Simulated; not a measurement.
Si3HClF at 2 levels of theory: results, times and hardware

Si3HClF (SMILES F[Si]=[Si]=[SiH]Cl) has 6 atoms, and is taken here as neutral and with spin multiplicity 2. A run at the r²SCAN-D4/def2-SVP level (91 basis functions) finished in 3.3 s, on 2 threads of an Intel Xeon 6975P-C (Granite Rapids).

Neighbour distances: Si–Cl 2.13 Å, Si–Si 2.21 to 2.22 Å, Si–F 1.67 Å, Si–H 1.48 Å. Single points, run with an electronic-structure code. Settings: unrestricted. Hardware for each run: 2 threads of an Intel Xeon 6975P-C (Granite Rapids).

Method     Basis                    Energy (hartree)  Wall time  Notes
r²SCAN-D4  def2-SVP (91 functions)  −1428.43293       3.3 s      no search from other starts
HF         STO-3G (42 functions)    −1409.90187       1.9 s

No ratio is drawn from the two times, since the runs differ in settings. ⟨S²⟩ of the unrestricted determinant reaches 1.61, against 0.75 for a pure spin state.

The r²SCAN-D4/def2-SVP run was launched with:
    dft run input.yaml --threads 2 --pin off --max-ram 4350MiB --events-out events.jsonl --progress --plain --runs-dir runs

Times are wall-clock times, each measured once on a host shared with other jobs, which makes it rough. The program was a development build of December 2026, and later builds may differ in speed. Unless noted, its times include a search for a lower state from other starts. The results hold for the settings shown, and need not be converged.
